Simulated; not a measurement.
# The cost of calculations on NaBH2

NaBH2 has 4 atoms, and is taken here as neutral and with spin multiplicity 5, which need not be its ground state. A run at the B2PLYP/def2-QZVPP level (175 basis functions) finished in 7.0 s, on 1 thread of an Arm Neoverse V2.

Neighbour distances: Na–B 2.46 Å, B–H 1.20 Å. Single points, computed with an electronic-structure code. Settings: def2-QZVPP (175 functions); unrestricted. Each run used 1 thread of an Arm Neoverse V2.

| Method | Energy (hartree) | Wall time | Notes |
| --- | --- | --- | --- |
| BLYP | −187.99678 | 3.7 s |  |
| PBE | −187.85493 | 3.3 s |  |
| B97M-V | −187.98267 | 13 s |  |
| r²SCAN | −187.97244 | 6.5 s |  |
| HF | −187.40982 | 8.0 s |  |
| B3LYP | −188.03168 | 4.3 s |  |
| PBE0 | −187.87448 | 3.8 s |  |
| ωB97M-V | −187.95983 | 14 s |  |
| B2PLYP | −187.85712 | 7.0 s | 6 frozen orbitals |

No ratio to PBE is drawn for the higher levels, because of searches for a lower state.

The B2PLYP run was launched with `dft run in.yaml --threads 1 --pin off --events-out ev --progress --plain --max-ram 2393MiB`.

Times are wall-clock times, each measured once on a host shared with other jobs, which makes it rough. The program was a development build of December 2026, and later builds may differ in speed. Unless noted, its times include a search for a lower state from other starts. The results hold for the settings shown, and need not be converged.
